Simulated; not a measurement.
What HF and r²SCAN cost for CH6N2Se

CH6N2Se has 10 atoms, and is taken here as neutral and with spin multiplicity 1. A run at the r²SCAN-D4/def2-SVP level (104 basis functions) finished in 1.4 s, on 2 threads of an Arm Neoverse V2.

Neighbour distances: C–N 1.30 Å, Se–H 1.38 Å, N–H 1.01 to 1.04 Å, C–H 1.09 Å. No bond of normal length joins CH5N2 and HSe, which come within 2.28 Å. Single points, run with an electronic-structure code. Each one ran with 2 threads of an Arm Neoverse V2.

Method     Basis                     Energy (hartree)  Wall time  Notes
r²SCAN-D4  def2-SVP (104 functions)  −2552.25582       1.4 s      no search from other starts
HF         STO-3G (39 functions)     −2521.79183       0.16 s

No ratio is drawn from the two times, since the runs differ in settings.

The r²SCAN-D4/def2-SVP run was launched with:
    dft run input.yaml --threads 2 --pin off --max-ram 4350MiB --events-out events.jsonl --progress --plain --runs-dir runs

Each time is the wall time of a single run on a shared host, where other jobs can slow it. The program was a development build of December 2026, and later builds may differ in speed. Unless noted, its times include a search for a lower state from other starts. Results belong to these settings; their convergence is not shown here.
